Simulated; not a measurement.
# How long does HSE06 take for Si15C15P?

The system is a supercell of composition Si15C15P with a charge of −2 per cell. A run at the HSE06 level (31 atoms, 1×1×1 shifted k mesh) finished in 14 s, on 8 threads of an AMD EPYC 9R45 (Zen 5), building on an earlier run.

Cell: 31 atoms, edges of 6.188, 6.188 and 10.129 Å, angles of 90°, 90° and 120°, 10.83 Å³ per atom. Single points with forces, computed with an electronic-structure code. Settings: a 1×1×1 shifted k mesh; spin-polarised; total moment held. Each one ran with 8 threads of an AMD EPYC 9R45 (Zen 5).

| Method | Basis | Gap (eV) | Largest force (eV/Å) | Net moment (μB) | Wall time | Notes |
| --- | --- | --- | --- | --- | --- | --- |
| LDA | PAW (an earlier set), 420 eV | 0.31 | 0.174 | 1.00 | 1.5 s |  |
| PBE | PAW (an earlier set), 550 eV | 0.40 | 0.014 | 1.00 | 2.0 s |  |
| r²SCAN | PAW (an earlier set), 500 eV | 0.56 | 0.586 | 1.00 | 3.3 s |  |
| HSE06 | PAW (an earlier set), 420 eV | – | 0.471 | – | 14 s | started from an earlier run; also populations, field gradients and analysis of states |

No ratio to PBE is drawn for r²SCAN or HSE06, since the runs differ in settings. At one k point in this cell, the results of HSE06 may be off.

The HSE06 run was launched with `dft run input.yaml --threads 8 --pin off --max-ram 18841MiB --backend cpu --events-out ev --progress --plain --runs-dir out`.

Each time is the wall time of a single run on a host shared with other jobs, which makes it rough. The times of the program are those of a development build of December 2026. With spin, its times can include a search for a lower state. Gaps lie between the cell's highest filled and lowest empty level on the k mesh. The 1×1×1 mesh is coarse, and a denser one would cost more. Results belong to these settings; their convergence is not shown here.
